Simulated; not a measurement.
# Sn3H5: results and run times by method

Sn3H5 has 8 atoms, and is taken here as neutral and with spin multiplicity 2. A run at the CCSD(T)/def2-SVP level (103 basis functions) finished in 44 s, on 4 threads of an Arm Neoverse V1, building on an earlier run.

Neighbour distances: Sn–Sn 2.79 Å, Sn–H 1.75 to 1.76 Å. Single points, run with an electronic-structure code. Settings: unrestricted; no search from other starts; core potential; started from an earlier run. Each run used 4 threads of an Arm Neoverse V1.
- PBE-D4 (def2-TZVP, 180 functions; also forces): 3.5 s; energy −645.85983 hartree, dipole 0.35 D
- r²SCAN-D4 (def2-TZVP, 180 functions): 7.5 s; energy −646.10912 hartree
- PBE0-D4 (def2-TZVP, 180 functions): 6.5 s; energy −645.88510 hartree
- r²SCAN0-D4 (def2-TZVP, 180 functions): 11 s; energy −646.02322 hartree
- ωB97M-V (def2-TZVP, 180 functions): 18 s; energy −645.69214 hartree
- CCSD(T) (def2-SVP, 103 functions; 12 frozen orbitals): 44 s; energy −643.28059 hartree, correlation energy −0.37191 hartree

No ratio to PBE-D4/def2-TZVP is drawn for the higher levels, since the runs differ in settings. ⟨S²⟩ of the unrestricted determinant reaches 1.32, against 0.75 for a pure spin state.

The CCSD(T)/def2-SVP run was launched with `dft run in.yaml --threads 4 --pin off --events-out ev --progress --plain --max-ram 4787MiB`.

Each time is the wall time of a single run on a host shared with other jobs, which makes it rough. The times of the program are those of a development build of December 2026. The results hold for the settings shown, and need not be converged.
